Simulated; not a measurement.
# The cost of calculations on ZrS3

ZrS3 has 4 atoms, and is taken here as neutral and with spin multiplicity 1. A run at the PBE0-D4/def2-TZVPD level (178 basis functions) finished in 3.3 s, on 4 threads of an Arm Neoverse V1, building on an earlier run. Every run below took under ten seconds.

Neighbour distances: Zr–S 2.33 Å. Single points, run with an electronic-structure code. Settings: def2-TZVPD (178 functions); no search from other starts; core potential; started from an earlier run. Each run used 4 threads of an Arm Neoverse V1.
- PBE-D4: 2.0 s; energy −1241.24073 hartree, HOMO–LUMO gap 0.23 eV
- r²SCAN-D4: 5.5 s; energy −1241.66001 hartree, HOMO–LUMO gap 0.29 eV
- PBE0-D4: 3.3 s; energy −1241.27427 hartree, HOMO–LUMO gap 1.54 eV

No ratio to PBE-D4 is drawn for r²SCAN-D4 or PBE0-D4, because of a start from an earlier run.

The PBE0-D4 run was launched with `dft run in.yaml --threads 4 --pin off --events-out ev --progress --plain --max-ram 3916MiB`.

Each time is the wall time of a single run on a shared host, where other jobs can slow it. The times of the program are those of a development build of December 2026. The results hold for the settings shown, and need not be converged.
